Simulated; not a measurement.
ZrP2: results and run times by method

The system is a crystal of composition ZrP2. A relaxation of cell and atoms at the r²SCAN level (6 atoms, 4×4×6 k mesh) finished in 1.7 min, on 1 thread of an Arm Neoverse V2.

Starting cell: 6 atoms, space group Pnnm, edges of 4.688, 5.722 and 3.572 Å, angles of 90°, 15.97 Å³ per atom. Relaxations of cell and atoms, computed with an electronic-structure code. Settings: a 4×4×6 k mesh; no spin polarisation.

Method  Basis        Relaxed volume (Å³/atom)  Gap (eV)  Wall time  Hardware
PBE     PAW, 420 eV  21.20                     none      42 s       1 thread, Intel Xeon Platinum 8375C (Ice Lake)
r²SCAN  PAW, 500 eV  21.34                     none      1.7 min    1 thread, Arm Neoverse V2

No ratio is drawn from the two times, since the runs differ in hardware and settings.

The r²SCAN run was launched with:
    dft run input.yaml --threads 1 --pin off --max-ram 3072MiB --backend cpu --events-out ev --progress --plain --runs-dir out

Times are wall-clock times, each measured once on a host shared with other jobs, which makes it rough. The program was a development build of December 2026, and later builds may differ in speed. Results belong to these settings; their convergence is not shown here.
